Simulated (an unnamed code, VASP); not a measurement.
# How long does r²SCAN take for ZrSe3?

The system is a crystal of composition ZrSe3. A relaxation of cell and atoms at the r²SCAN+rVV10 level (8 atoms, 4×4×4 k mesh) took 4.5 min in the unnamed code, on 2 threads of an AMD EPYC 7R13 (Zen 3).

Starting cell: 8 atoms, space group C2/m, edges of 5.301, 5.301 and 7.189 Å, angles of 100.3°, 100.3° and 97.8°, 24.07 Å³ per atom. Relaxation of cell and atoms, run with the unnamed code. Further output: fields on a grid. Settings: plane waves to 500 eV with PAW; a 4×4×4 k mesh; no spin polarisation. r²SCAN+rVV10 took 4.5 min on 2 threads of an AMD EPYC 7R13 (Zen 3). Result: relaxed volume 25.02 Å³/atom, gap 0.04 eV.

The cell is the same as at the start above. Single point with forces and stress, computed with VASP 6.6.1. Settings: plane waves to 500 eV with PAW (Se, Zr_sv); a 4×4×4 k mesh; no spin polarisation; PBEsol with 1 MPI rank on an AMD EPYC (Zen 5). Result: no gap, pressure 0.2 GPa, largest force 0.023 eV/Å.

The r²SCAN+rVV10 run was launched with `dft run input.yaml --threads 2 --pin off --max-ram 29491MiB --backend cpu --events-out ev --progress --plain --runs-dir out`.

Times are wall-clock times, each measured once on a shared host, where other jobs can slow it. The unnamed code was a development build of December 2026, and later builds may differ in speed. Gaps are read on the k mesh, which can miss the band edges. The results hold for the settings shown, and need not be converged.
